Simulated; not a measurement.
# BH5 at 2 levels of theory: results, times and hardware

The system is a periodic cell of composition BH5. A run at the r²SCAN level (12 atoms, 6×4×4 k mesh) needed 1.8 min, on 1 thread of an Intel Xeon 6975P-C (Granite Rapids). Every run below took under five minutes.

Cell: 12 atoms, space group P1, edges of 4.259, 6.302 and 7.505 Å, angles of 78.3°, 77.3° and 73.6°, 15.53 Å³ per atom. Single points with forces, stress, bands on a path, DOS and populations, computed with an electronic-structure code. Settings: a 6×4×4 k mesh; no spin polarisation. Hardware for each run: 1 thread of an Intel Xeon 6975P-C (Granite Rapids).

| Method | Basis | Gap (eV) | Pressure (GPa) | Largest force (eV/Å) | Wall time | Notes |
| --- | --- | --- | --- | --- | --- | --- |
| PBE | PAW, 420 eV | 5.37 | 0.0 | 0.006 | 58 s | also fields on a grid |
| r²SCAN | PAW, 500 eV | 5.98 | −0.5 | 0.322 | 1.8 min |  |

No ratio is drawn from the two times, since the runs differ in settings.

The r²SCAN run was launched with `dft run input.yaml --threads 1 --pin off --max-ram 2560MiB --backend cpu --events-out ev --progress --plain --runs-dir out`.

Times are wall-clock times, each measured once on a host shared with other jobs, which makes it rough. The times of the program are those of a development build of December 2026. Gaps are read on the k mesh, which can miss the band edges. Results belong to these settings; their convergence is not shown here.
